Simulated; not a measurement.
# Mg3H3 at 6 levels of theory: results, times and hardware

Mg3H3 has 6 atoms, and is taken here as neutral and with spin multiplicity 2. A run at the CCSD(T)/def2-TZVPP level (138 basis functions) needed 81 s, on 4 threads of an Arm Neoverse V2, building on an earlier run. Every run below took under five minutes.

Neighbour distances: Mg–Mg 2.84 to 3.31 Å, Mg–H 1.72 to 1.89 Å. Single points, computed with an electronic-structure code. Settings: unrestricted; no search from other starts; started from an earlier run. Hardware for each run: 4 threads of an Arm Neoverse V2.
- BLYP-D4 (def2-TZVP, 114 functions): 1.2 s; energy −601.98617 hartree
- PBE-D4 (def2-TZVP, 114 functions; also forces): 1.1 s; energy −601.59184 hartree, dipole 1.22 D
- r²SCAN-D4 (def2-TZVP, 114 functions): 2.7 s; energy −601.88318 hartree
- PBE0-D4 (def2-TZVP, 114 functions): 1.6 s; energy −601.65007 hartree
- r²SCAN0-D4 (def2-TZVP, 114 functions): 2.9 s; energy −601.86744 hartree
- CCSD(T) (def2-TZVPP, 138 functions; 3 frozen orbitals): 81 s; energy −601.17686 hartree, correlation energy −0.66405 hartree

No ratio to PBE-D4/def2-TZVP is drawn for the higher levels, since the runs differ in settings.

The CCSD(T)/def2-TZVPP run was launched with `dft run in.yaml --threads 4 --pin off --events-out ev --progress --plain --max-ram 3916MiB`.

Times are wall-clock times, each measured once on a host shared with other jobs, which makes it rough. The program was a development build of December 2026, and later builds may differ in speed. The results hold for the settings shown, and need not be converged.
